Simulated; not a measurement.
What PBE and HSE06 cost for Ge48NH19

The system is a slab of composition Ge48NH19. A run at the HSE06-D3(BJ) level (68 atoms, 1×1×1 k mesh) needed 12 min, on 8 threads of an AMD EPYC (Zen 3).

Cell: 68 atoms, edges of 11.316, 11.316 and 23.742 Å, angles of 90°. Single points, computed with an electronic-structure code. Settings: a 1×1×1 k mesh; no spin polarisation.

Method         Basis        Gap (eV)  Largest force (eV/Å)  Wall time  Hardware                                            Notes
PBE            PAW, 420 eV  0.54      0.250                 2.1 s      1 × NVIDIA H100 + 4 threads, AMD EPYC 7R13 (Zen 3)  also forces
revPBE-D3(BJ)  PAW, 420 eV  0.57      0.212                 2.1 s      1 × NVIDIA H100 + 4 threads, AMD EPYC 7R13 (Zen 3)  also forces
r²SCAN         PAW, 500 eV  0.71      0.350                 4.3 s      1 × NVIDIA H100 + 4 threads, AMD EPYC 7R13 (Zen 3)  also forces
HSE06-D3(BJ)   PAW, 420 eV  1.07      –                     12 min     8 threads, AMD EPYC (Zen 3)
HSE06-D3(BJ)   PAW, 420 eV  1.07      –                     11 s       1 × NVIDIA H100 + 4 threads, AMD EPYC 7R13 (Zen 3)

No ratio to PBE is drawn for r²SCAN, HSE06-D3(BJ) (CPU) or HSE06-D3(BJ) (GPU), since the runs differ in hardware or settings. The gap is 0.53 eV wider with HSE06-D3(BJ) (CPU) than with PBE.

The HSE06-D3(BJ) (CPU) run was launched with:
    dft run input.yaml --threads 8 --pin off --max-ram 15360MiB --backend cpu --events-out ev --progress --plain --runs-dir out

Each time is the wall time of a single run on a host shared with other jobs, which makes it rough. Other jobs may have used the GPU too. The program was a development build of December 2026, and later builds may differ in speed. Gaps lie between the cell's highest filled and lowest empty level on the k mesh. Results belong to these settings; their convergence is not shown here.
